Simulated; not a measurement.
# CH4AlCl at 11 levels of theory: results, times and hardware

CH4AlCl (SMILES [AlH2][CH2]Cl) has 7 atoms, and is taken here as neutral and with spin multiplicity 1. A run at the CCSD(T)/def2-TZVPP level (171 basis functions) needed 24 s, on 2 threads of an Arm Neoverse V1. Every run below took under a minute.

Neighbour distances: C–Cl 1.79 Å, Al–C 1.97 Å, Al–H 1.58 to 1.59 Å, C–H 1.09 Å. Single points, run with an electronic-structure code. Each one ran with 2 threads of an Arm Neoverse V1.

| Method | Basis | Energy (hartree) | Correlation energy (hartree) | HOMO–LUMO gap (eV) | Dipole (D) | Wall time | Notes |
| --- | --- | --- | --- | --- | --- | --- | --- |
| LDA | def2-TZVPP (171 functions) | −740.21223 | – | 3.69 | – | 1.1 s |  |
| BLYP-D4 | def2-TZVPP (171 functions) | −743.13844 | – | 3.78 | – | 1.9 s |  |
| B97M-V | def2-TZVPP (171 functions) | −742.98199 | – | 4.31 | – | 9.0 s |  |
| r²SCAN-D4 | def2-TZVPP (171 functions) | −743.06826 | – | 4.44 | 1.74 | 4.7 s | also forces |
| HSE06-D4 | def2-TZVPP (171 functions) | −742.82187 | – | 5.13 | – | 2.8 s |  |
| PBE0-D4 | def2-TZVPP (171 functions) | −742.83869 | – | 5.90 | – | 2.7 s |  |
| r²SCANh-D4 | def2-TZVPP (171 functions) | −743.06384 | – | 5.18 | – | 4.8 s |  |
| PBE-QIDH | def2-TZVPP (171 functions) | −742.65774 | – | – | – | 4.2 s | 11 frozen orbitals |
| MP2 | def2-QZVPP (317 functions) | −742.13502 | −0.48368 | – | – | 12 s | 11 frozen orbitals |
| RPA@PBE | def2-TZVPP (171 functions) | −742.38228 | −0.78856 | – | – | 3.5 s | 11 frozen orbitals |
| CCSD(T) | def2-TZVPP (171 functions) | −742.13781 | −0.50856 | – | – | 24 s | 11 frozen orbitals |

With matching settings and hardware, PBE-QIDH/def2-TZVPP took about 3.8 times as long as LDA/def2-TZVPP, RPA@PBE/def2-TZVPP about 3.1 times and CCSD(T)/def2-TZVPP about 22 times. No ratio to LDA/def2-TZVPP is drawn for r²SCAN-D4/def2-TZVPP or MP2/def2-QZVPP, since the runs differ in settings.

The CCSD(T)/def2-TZVPP run was launched with `dft run in.yaml --threads 2 --pin off --events-out ev --progress --plain --max-ram 4352MiB`.

Times are wall-clock times, each measured once on a shared host, where other jobs can slow it. The times of the program are those of a development build of December 2026. Unless noted, its times include a search for a lower state from other starts. Results belong to these settings; their convergence is not shown here.
